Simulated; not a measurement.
# The cost of calculations on CH4AlF2Si

CH4AlF2Si (SMILES [F][Al]([F])[CH2][SiH2]) has 9 atoms, and is taken here as neutral and with spin multiplicity 2. A run at the CCSD(T)/def2-SVP level (98 basis functions) took 19 s, on 2 threads of an Intel Xeon Platinum 8259CL (Cascade Lake). Every run below took under a minute.

Neighbour distances include: Al–F 1.66 Å, Si–C 1.88 Å, Al–C 1.93 Å, Si–H 1.50 Å. Single points, computed with an electronic-structure code. Settings: unrestricted. Hardware for each run: 2 threads of an Intel Xeon Platinum 8259CL (Cascade Lake).
- PBE0 (def2-TZVPD, 239 functions; also forces): 14 s; energy −771.88849 hartree, dipole 2.46 D
- MP2 (def2-TZVPP, 233 functions; 13 frozen orbitals): 7.8 s; energy −771.03948 hartree, correlation energy −0.85477 hartree
- CCSD(T) (def2-SVP, 98 functions; 13 frozen orbitals): 19 s; energy −770.40216 hartree, correlation energy −0.70780 hartree

No ratio to PBE0/def2-TZVPD is drawn for MP2/def2-TZVPP or CCSD(T)/def2-SVP, since the runs differ in settings.

Another geometry was used too. Neighbour distances include: Al–F 1.66 Å, Si–C 1.88 Å, Al–C 2.01 Å, Si–H 1.46 Å. Single point, computed with an electronic-structure code. Settings: def2-SVP (98 functions); unrestricted; no search from other starts. r²SCAN-D4 took 2.6 s on 2 threads of an Intel Xeon Platinum 8259CL (Cascade Lake). Result: energy −771.71524 hartree.

The CCSD(T)/def2-SVP run was launched with `dft run input.yaml --threads 2 --pin off --max-ram 4350MiB --events-out events.jsonl --progress --plain --runs-dir runs`.

Each time is the wall time of a single run on a shared host, where other jobs can slow it. The times of the program are those of a development build of December 2026. Unless noted, its times include a search for a lower state from other starts. Results belong to these settings; their convergence is not shown here.
